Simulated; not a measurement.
# Timings for CH4NSe: PBE, CCSD(T) and more

CH4NSe has 7 atoms, and is taken here with a charge of −1 and with spin multiplicity 1. A run at the CCSD(T)/def2-TZVPPD level (199 basis functions) needed 2.0 min, on 2 threads of an Arm Neoverse V1. Every run below took under five minutes.

Neighbour distances: N–Se 2.10 Å, C–Se 1.70 Å, Se–H 1.58 Å, N–H 1.02 Å. Single points, run with an electronic-structure code. Settings: def2-TZVPPD (199 functions). Hardware for each run: 2 threads of an Arm Neoverse V1.

| Method | Energy (hartree) | Correlation energy (hartree) | HOMO–LUMO gap (eV) | Wall time | Notes |
| --- | --- | --- | --- | --- | --- |
| PBE-D4 | −2496.15723 | – | – | 2.6 s |  |
| r²SCAN-D4 | −2496.55357 | – | – | 6.0 s |  |
| B3LYP-D4 | −2496.66219 | – | – | 3.8 s |  |
| PBE0-D4 | −2496.21401 | – | 3.32 | 3.8 s |  |
| ωB97M-V | −2496.41336 | – | – | 14 s |  |
| CCSD(T) | −2494.99027 | −0.79418 | – | 2.0 min | 11 frozen orbitals |

With matching settings and hardware, r²SCAN-D4 took about 2.3 times as long as PBE-D4, ωB97M-V about 5.2 times and CCSD(T) about 46 times.

The CCSD(T) run was launched with `dft run in.yaml --threads 2 --pin off --events-out ev --progress --plain --max-ram 4352MiB`.

Each time is the wall time of a single run on a host shared with other jobs, which makes it rough. The times of the program are those of a development build of December 2026. Unless noted, its times include a search for a lower state from other starts. The results hold for the settings shown, and need not be converged.
